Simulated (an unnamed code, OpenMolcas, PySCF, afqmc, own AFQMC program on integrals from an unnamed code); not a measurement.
# What PBE and full CI cost for CH2

CH2 has 3 atoms, and is taken here with a charge of +1 and with spin multiplicity 2. A run at the full CI/cc-pVTZ level (58 basis functions) needed 2.5 min in the unnamed code, on 1 thread of an Arm Neoverse N1.

Neighbour distances: C–H 1.09 Å. The geometry need not be a minimum. Single points, computed with the unnamed code.

| Method | Basis | Energy (hartree) | Correlation energy (hartree) | Wall time | Hardware | Notes |
| --- | --- | --- | --- | --- | --- | --- |
| LDA | cc-pVTZ (58 functions) | −38.36674 | – | 0.45 s | 1 thread, Arm Neoverse N1 | unrestricted |
| PBE | cc-pVTZ (58 functions) | −38.71357 | – | 0.90 s | 1 thread, Arm Neoverse N1 | unrestricted |
| r²SCAN | cc-pVTZ (58 functions) | −38.75100 | – | 2.9 s | 1 thread, Arm Neoverse N1 | unrestricted |
| HF | cc-pVTZ (58 functions) | −38.57504 | – | 0.18 s | 1 thread, Arm Neoverse N1 | unrestricted |
| B3LYP | cc-pVTZ (58 functions) | −38.78227 | – | 0.78 s | 1 thread, Arm Neoverse N1 | unrestricted |
| PBE0 | cc-pVTZ (58 functions) | −38.72506 | – | 0.75 s | 1 thread, Arm Neoverse N1 | unrestricted |
| ωB97M-V | cc-pVTZ (58 functions) | −38.75558 | – | 2.7 s | 1 thread, Arm Neoverse N1 | unrestricted |
| B2PLYP | cc-pVTZ (58 functions) | −38.74387 | – | 0.93 s | 1 thread, Arm Neoverse N1 | 1 frozen orbital; unrestricted |
| RPA@PBE | cc-pVTZ (58 functions) | −38.78201 | −0.21285 | 1.3 s | 1 thread, Arm Neoverse N1 | 1 frozen orbital; unrestricted |
| MRCISD+Q(3,3) | cc-pVTZ (58 functions) | −38.69422 | – | 1.7 s | 1 thread, Arm Neoverse N1 | frozen core; restricted open-shell |
| CCSD(T) | cc-pVTZ (58 functions) | −38.69386 | −0.11882 | 1.4 s | 1 thread, Arm Neoverse N1 | 1 frozen orbital; unrestricted |
| CCSD(T) | def2-QZVPP (117 functions) | −38.70199 | −0.12429 | 1.9 s | 4 threads, Arm Neoverse V1 | 1 frozen orbital; unrestricted |
| CCSDT | 6-31G* (19 functions) | −38.65051 | −0.09087 | 1.9 s | 1 thread, Arm Neoverse N1 | 1 frozen orbital; unrestricted; also forces |
| CCSDT(Q) | cc-pVTZ (58 functions) | −38.69432 | −0.11928 | 30 s | 1 thread, Arm Neoverse N1 | 1 frozen orbital; unrestricted |
| CCSDTQ | 6-31G (13 functions) | −38.61118 | −0.06161 | 13 s | 1 thread, Arm Neoverse N1 | no frozen orbitals; unrestricted |
| full CI | cc-pVDZ (24 functions) | −38.66380 | – | 20 s | 1 × NVIDIA H100 + 1 thread, AMD EPYC 7R13 (Zen 3) | 1 frozen orbital; restricted open-shell |
| full CI | cc-pVTZ (58 functions) | −38.69428 | – | 2.5 min | 1 thread, Arm Neoverse N1 | 1 frozen orbital; restricted open-shell |

No ratio to PBE/cc-pVTZ is drawn for the higher levels, because of different hardware or settings or searches for a lower state. CCSDT(Q)/cc-pVTZ lies 0.46 millihartree below CCSD(T)/cc-pVTZ.

The geometry is the same as above. Single point, run with afqmc (an in-house AFQMC program). Settings: cc-pVDZ (24 functions); unrestricted; 5 correlated electrons; integrals made beforehand. AFQMC/HF (phaseless, with the HF trial state; statistical error 0.39 millihartree) on one NVIDIA H100 GPU and 2 threads of an AMD EPYC 7R13 (Zen 3). Result: energy −38.66387 hartree.

Another geometry was used too. Neighbour distances: C–H 1.10 Å. Single points, run with PySCF 2.14.0. Settings: def2-TZVPP (59 functions); unrestricted; density fitting. Each run used 1 thread of an Intel Xeon at 2.3 GHz.

| Method | Energy (hartree) | Correlation energy (hartree) | Notes |
| --- | --- | --- | --- |
| PBE-D4 | −38.71846 | – |  |
| r²SCAN-D4 | −38.75569 | – |  |
| ωB97M-V | −38.75995 | – |  |
| B2PLYP | −38.74899 | – | 1 frozen orbital |
| MP2 | −38.67674 | −0.09455 | 1 frozen orbital |
| CCSD(T) | −38.69907 | −0.11688 | 1 frozen orbital |

With matching settings and hardware, B2PLYP took about as long as ωB97M-V. No ratio to ωB97M-V is drawn for MP2 or CCSD(T), because of a very short run or possibly different loads on the hosts. MP2 gives 81 % of the correlation energy of CCSD(T).

Another geometry was used too. Neighbour distances: C–H 1.06 Å. Single points, computed with OpenMolcas 26.06. Settings: 6-31G* (18 functions). Hardware for each run: 1 thread of an Arm Neoverse V1.

| Method | Energy (hartree) | Notes |
| --- | --- | --- |
| PBE | −38.70051 | unrestricted |
| r²SCAN | −38.73727 | unrestricted |
| HF | −38.56534 | unrestricted |
| PBE0 | −38.71323 | unrestricted |
| CCSD(T) | −38.65194 | 1 frozen orbital; restricted open-shell |

The full CI/cc-pVTZ run was launched with `dft run in.yaml --threads 1 --pin off --events-out ev --progress --plain --max-ram 2393MiB`.

Times are wall-clock times, each measured once on a shared host, where other jobs can slow it. Other jobs may have used the GPU too. The unnamed code was a development build of December 2026, and later builds may differ in speed. Unless noted, its times include a search for a lower state from other starts. Results belong to these settings; their convergence is not shown here.
